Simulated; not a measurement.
# BSi2H2F at 3 levels of theory: results, times and hardware

BSi2H2F (SMILES F[Si]1=[SiH]B1) has 6 atoms, and is taken here as neutral and with spin multiplicity 1. A run at the CCSD(T)/def2-TZVP level (148 basis functions) needed 23 s, on 1 thread of an Intel Xeon Platinum 8488C (Sapphire Rapids). Every run below took under a minute.

Neighbour distances include: Si–Si 2.12 Å, Si–F 1.62 Å, B–Si 1.91 to 1.96 Å, Si–H 1.50 Å. Single points, run with an electronic-structure code. Each one ran with 1 thread of an Intel Xeon Platinum 8488C (Sapphire Rapids).
- PBE0 (def2-TZVPD, 181 functions; also forces): 5.4 s; energy −704.54312 hartree, HOMO–LUMO gap 5.37 eV, dipole 1.63 D
- CCSD(T) (def2-TZVP, 148 functions; 12 frozen orbitals): 23 s; energy −703.79272 hartree, correlation energy −0.62350 hartree

No cost ratio is given, since the runs differ in settings.

Another geometry was used too. Neighbour distances include: Si–Si 2.23 Å, Si–F 1.66 Å, B–Si 1.89 to 1.91 Å, Si–H 1.49 Å. Single point, computed with an electronic-structure code. Settings: def2-SVP (74 functions); no search from other starts. r²SCAN-D4 took 1.3 s on 1 thread of an Intel Xeon Platinum 8488C (Sapphire Rapids). Result: energy −704.44298 hartree, HOMO–LUMO gap 3.75 eV.

The CCSD(T)/def2-TZVP run was launched with `dft run input.yaml --threads 1 --pin off --max-ram 2610MiB --events-out events.jsonl --progress --plain --runs-dir runs`.

Times are wall-clock times, each measured once on a shared host, where other jobs can slow it. The times of the program are those of a development build of December 2026. Unless noted, its times include a search for a lower state from other starts. The results hold for the settings shown, and need not be converged.
